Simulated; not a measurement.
# Timings for C22H26O4: PBE, PBE0 and more

C22H26O4 has 52 atoms, and is taken here with a charge of +1 and with spin multiplicity 2. A run at the PBE0-D4/def2-TZVP level (962 basis functions) took 17 s, on one NVIDIA H100 GPU and 2 threads of an AMD EPYC 7R13 (Zen 3). Every run below took under five minutes.

Neighbour distances: C–O 1.20 to 1.39 Å, C–C 1.39 to 1.54 Å, C–H 1.09 to 1.11 Å. Single points, computed with an electronic-structure code. Settings: def2-TZVP (962 functions); unrestricted; no search from other starts; density fitting. Hardware for each run: one NVIDIA H100 GPU and 2 threads of an AMD EPYC 7R13 (Zen 3).
- LDA (started from an earlier run): 16 s; energy −1145.07348 hartree
- PBE-D4 (started from an earlier run): 18 s; energy −1153.71167 hartree
- PBE0-D4: 17 s; energy −1153.77864 hartree

No ratio to PBE-D4 is drawn for PBE0-D4, since the runs differ in settings.

The starting geometry is the same as above. Geometry optimisation, run with an electronic-structure code. Settings: def2-SVP (494 functions); unrestricted; no search from other starts; density fitting. r²SCAN-D4 took 3.3 min on one NVIDIA H100 GPU and 2 threads of an AMD EPYC 7R13 (Zen 3). Result: energy −1153.19091 hartree.

The PBE0-D4/def2-TZVP run was launched with `dft run in.yaml --threads 2 --pin off --events-out ev --progress --plain --max-ram 32768MiB --backend cuda --devices 0, --max-vram 18GiB`.

Times are wall-clock times, each measured once on a shared host, where other jobs can slow it. Other jobs may have used the GPU too. The times of the program are those of a development build of December 2026. The results hold for the settings shown, and need not be converged.
